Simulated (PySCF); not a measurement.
# How long does PBE0 take for C8H13P?

C8H13P (SMILES C=CC1=C(C)CP(C)C1) has 22 atoms, and is taken here as neutral and with spin multiplicity 1. An NMR calculation at the PBE0/pcSseg-1 level (225 basis functions) finished in 49 s in PySCF, on 1 thread of an Arm Neoverse V1. Every run below took under five minutes.

Neighbour distances: C–P 1.85 to 1.87 Å, C–C 1.34 to 1.51 Å, C–H 1.09 to 1.11 Å. NMR calculations, run with PySCF 2.14.0 (with in-house routines). Settings: pcSseg-1 (225 functions); density fitting. Each run used 1 thread of an Arm Neoverse V1.

| Method | Mean C shielding (ppm) | Mean H shielding (ppm) | HOMO–LUMO gap (eV) | Wall time | Notes |
| --- | --- | --- | --- | --- | --- |
| PBE0 | 102.1 | 28.49 | 5.55 | 49 s | continuum solvent, tetrahydrofuran |
| ωB97X-D | 102.2 | 28.76 | 9.00 | 62 s |  |

No cost ratio is given, since the runs differ in settings.

Each time is the wall time of a single run on a shared host, where other jobs can slow it. Results belong to these settings; their convergence is not shown here.
